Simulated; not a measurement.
# What HF and r²SCAN cost for LiSi2H4F

LiSi2H4F has 8 atoms, and is taken here as neutral and with spin multiplicity 1. A run at the r²SCAN-D4/def2-SVP level (79 basis functions) finished in 7.2 s, on 1 thread of an Intel Xeon at 2.5 GHz (Skylake/Cascade Lake). Every run below took under ten seconds.

Neighbour distances include: Si–Si 2.29 Å, Si–F 1.63 Å, Li–Si 2.60 to 2.83 Å, Si–H 1.46 to 1.50 Å. Single points, computed with an electronic-structure code. Each run used 1 thread of an Intel Xeon at 2.5 GHz (Skylake/Cascade Lake).

| Method | Basis | Energy (hartree) | Wall time | Notes |
| --- | --- | --- | --- | --- |
| r²SCAN-D4 | def2-SVP (79 functions) | −688.28913 | 7.2 s | no search from other starts |
| HF | STO-3G (32 functions) | −678.82456 | 0.64 s |  |

No cost ratio is given, since the runs differ in settings.

The r²SCAN-D4/def2-SVP run was launched with `dft run input.yaml --threads 1 --pin off --max-ram 2610MiB --events-out events.jsonl --progress --plain --runs-dir runs`.

Each time is the wall time of a single run on a host shared with other jobs, which makes it rough. The program was a development build of December 2026, and later builds may differ in speed. Unless noted, its times include a search for a lower state from other starts. The results hold for the settings shown, and need not be converged.
